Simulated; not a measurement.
# The cost of calculations on CH6NOS

CH6NOS (SMILES CN[SH+]O) has 10 atoms, and is taken here with a charge of +1 and with spin multiplicity 1. A run at the r²SCAN-D4/def2-SVP level (90 basis functions) took 1.3 s, on 1 thread of an Intel Xeon Platinum 8488C (Sapphire Rapids). Every run below took under ten seconds.

Neighbour distances include: S–O 1.61 Å, N–S 1.61 Å, C–N 1.45 Å, S–H 1.37 Å. Single points, run with an electronic-structure code. Each run used 1 thread of an Intel Xeon Platinum 8488C (Sapphire Rapids).

| Method | Basis | Energy (hartree) | Wall time | Notes |
| --- | --- | --- | --- | --- |
| r²SCAN-D4 | def2-SVP (90 functions) | −569.17904 | 1.3 s | no search from other starts |
| HF | STO-3G (30 functions) | −561.35992 | 0.16 s |  |

No cost ratio is given, since the runs differ in settings.

The r²SCAN-D4/def2-SVP run was launched with `dft run input.yaml --threads 1 --pin off --max-ram 2610MiB --events-out events.jsonl --progress --plain --runs-dir runs`.

Times are wall-clock times, each measured once on a host shared with other jobs, which makes it rough. The program was a development build of December 2026, and later builds may differ in speed. Unless noted, its times include a search for a lower state from other starts. Results belong to these settings; their convergence is not shown here.
